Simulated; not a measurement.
# The cost of calculations on C2H3Ga

C2H3Ga (SMILES [CH]1=[CH][GaH]1) has 6 atoms, and is taken here as neutral and with spin multiplicity 1. A run at the CCSD(T)/def2-TZVPP level (152 basis functions) needed 22 s, on 2 threads of an Arm Neoverse V1. Every run below took under a minute.

Neighbour distances: Ga–C 1.89 Å, C–C 1.36 Å, Ga–H 1.53 Å, C–H 1.09 Å. Single points, run with an electronic-structure code. Hardware for each run: 2 threads of an Arm Neoverse V1.

| Method | Basis | Energy (hartree) | Correlation energy (hartree) | HOMO–LUMO gap (eV) | Dipole (D) | Wall time | Notes |
| --- | --- | --- | --- | --- | --- | --- | --- |
| LDA | def2-TZVPP (152 functions) | −1999.03528 | – | 3.47 | – | 0.95 s |  |
| revPBE-D4 | def2-TZVPP (152 functions) | −2002.64799 | – | 3.65 | – | 1.4 s |  |
| B97M-V | def2-TZVPP (152 functions) | −2002.43190 | – | 3.94 | – | 7.5 s |  |
| r²SCAN-D4 | def2-TZVPP (152 functions) | −2002.73714 | – | 4.14 | 0.51 | 3.5 s | also forces |
| HSE06-D4 | def2-TZVPP (152 functions) | −2002.44157 | – | 4.72 | – | 2.3 s |  |
| PBE0-D4 | def2-TZVPP (152 functions) | −2002.44692 | – | 5.48 | – | 2.1 s |  |
| r²SCAN0-D4 | def2-TZVPP (152 functions) | −2002.70040 | – | 5.83 | – | 3.6 s |  |
| B2PLYP | def2-TZVPP (152 functions) | −2002.35892 | – | – | – | 3.4 s | 11 frozen orbitals |
| MP2 | def2-QZVPP (293 functions) | −2001.50545 | −0.80843 | – | – | 12 s | 11 frozen orbitals |
| RPA@PBE | def2-TZVPP (152 functions) | −2001.47105 | −0.86491 | – | – | 3.5 s | 11 frozen orbitals |
| CCSD(T) | def2-TZVPP (152 functions) | −2001.23376 | −0.58012 | – | – | 22 s | 11 frozen orbitals |

On like hardware and at like settings, B2PLYP/def2-TZVPP took about 2.4 times as long as revPBE-D4/def2-TZVPP, RPA@PBE/def2-TZVPP about 2.4 times and CCSD(T)/def2-TZVPP about 15 times. No ratio to revPBE-D4/def2-TZVPP is drawn for r²SCAN-D4/def2-TZVPP or MP2/def2-QZVPP, since the runs differ in settings.

The CCSD(T)/def2-TZVPP run was launched with `dft run in.yaml --threads 2 --pin off --events-out ev --progress --plain --max-ram 4352MiB`.

Each time is the wall time of a single run on a shared host, where other jobs can slow it. The times of the program are those of a development build of December 2026. Unless noted, its times include a search for a lower state from other starts. Results belong to these settings; their convergence is not shown here.
